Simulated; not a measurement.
# The cost of calculations on Si48C46Sb

The system is a supercell of composition Si48C46Sb with a charge of −2 per cell. A run at the HSE06 level (95 atoms, 1×1×1 shifted k mesh) needed 13 min, on 7 threads of an Arm Neoverse V2.

Cell: 95 atoms, edges of 9.234, 10.663 and 10.076 Å, angles of 90°, 10.44 Å³ per atom. Single point with forces, populations and analysis of states, computed with an electronic-structure code. Settings: plane waves to 420 eV with PAW; a 1×1×1 shifted k mesh; spin-polarised; symmetry off. HSE06 took 13 min on 7 threads of an Arm Neoverse V2. Result: largest force 0.319 eV/Å.

At one k point in this cell, the results of HSE06 may be off.

Starting cell: 95 atoms, edges of 9.234, 10.663 and 10.076 Å, angles of 90°, 10.44 Å³ per atom. Its atoms' positions may differ from those above. Relaxation of the atoms, run with an electronic-structure code. Further output: populations. Settings: plane waves to 420 eV with PAW; a 1×1×1 shifted k mesh; spin-polarised; symmetry off. PBEsol took 4.4 min on 7 threads of an Arm Neoverse V2. Result: gap 0.14 eV, net moment 1.00 μB.

Each time is the wall time of a single run on a host shared with other jobs, which makes it rough. The times of the program are those of a development build of December 2026. With spin, its times can include a search for a lower state. Gaps lie between the cell's highest filled and lowest empty level on the k mesh. Results belong to these settings; their convergence is not shown here.
